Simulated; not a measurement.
# What PBE and PBE0 cost for Cu5Se5

Cu5Se5 has 10 atoms, and is taken here with a charge of −1 and with spin multiplicity 1. A run at the PBE0-D4/def2-SVP level (315 basis functions) needed 41 s, on 6 threads of an Arm Neoverse V1, building on an earlier run.

Neighbour distances: Se–Se 2.32 to 2.47 Å, Cu–Se 2.33 to 2.43 Å, Cu–Cu 2.31 to 2.57 Å. Single points, run with an electronic-structure code. Settings: def2-SVP (315 functions); no search from other starts; started from an earlier run. Each run used 6 threads of an Arm Neoverse V1.

| Method | Energy (hartree) | HOMO–LUMO gap (eV) | Wall time | Notes |
| --- | --- | --- | --- | --- |
| PBE-D4 | −20205.25662 | 1.58 | 13 s | also forces |
| r²SCAN-D4 | −20208.18444 | 1.73 | 28 s |  |
| PBE0-D4 | −20205.61316 | 3.16 | 41 s |  |

No ratio to PBE-D4 is drawn for r²SCAN-D4 or PBE0-D4, since the runs differ in settings.

The PBE0-D4 run was launched with `dft run in.yaml --threads 6 --pin off --events-out ev --progress --plain --max-ram 7833MiB`.

Each time is the wall time of a single run on a shared host, where other jobs can slow it. The times of the program are those of a development build of December 2026. Results belong to these settings; their convergence is not shown here.
